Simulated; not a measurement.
# Timings for C3H3AlF: r²SCAN, CCSD(T) and more

C3H3AlF (SMILES CC#[C][Al][F]) has 8 atoms, and is taken here as neutral and with spin multiplicity 2. A run at the CCSD(T)/def2-SVP level (89 basis functions) finished in 19 s, on 2 threads of an Intel Xeon Platinum 8259CL (Cascade Lake). Every run below took under a minute.

Neighbour distances: Al–F 1.69 Å, Al–C 1.91 Å, C–C 1.24 to 1.45 Å, C–H 1.11 Å. Single points, computed with an electronic-structure code. Settings: unrestricted. Each run used 2 threads of an Intel Xeon Platinum 8259CL (Cascade Lake).

| Method | Basis | Energy (hartree) | Correlation energy (hartree) | Dipole (D) | Wall time | Notes |
| --- | --- | --- | --- | --- | --- | --- |
| PBE0 | def2-TZVPD (221 functions) | −458.12633 | – | 3.23 | 22 s | also forces |
| MP2 | def2-TZVPP (208 functions) | −457.58555 | −0.77305 | – | 17 s | 9 frozen orbitals |
| CCSD(T) | def2-SVP (89 functions) | −457.13277 | −0.66474 | – | 19 s | 9 frozen orbitals |

No ratio to PBE0/def2-TZVPD is drawn for MP2/def2-TZVPP or CCSD(T)/def2-SVP, since the runs differ in settings.

Another geometry was used too. Neighbour distances: Al–F 1.67 Å, Al–C 1.96 Å, C–C 1.21 to 1.45 Å, C–H 1.09 Å. Single point, computed with an electronic-structure code. Settings: def2-SVP (89 functions); unrestricted; no search from other starts. r²SCAN-D4 took 3.3 s on 2 threads of an Intel Xeon Platinum 8259CL (Cascade Lake). Result: energy −457.99681 hartree.

The CCSD(T)/def2-SVP run was launched with `dft run input.yaml --threads 2 --pin off --max-ram 4350MiB --events-out events.jsonl --progress --plain --runs-dir runs`.

Each time is the wall time of a single run on a shared host, where other jobs can slow it. The times of the program are those of a development build of December 2026. Unless noted, its times include a search for a lower state from other starts. Results belong to these settings; their convergence is not shown here.
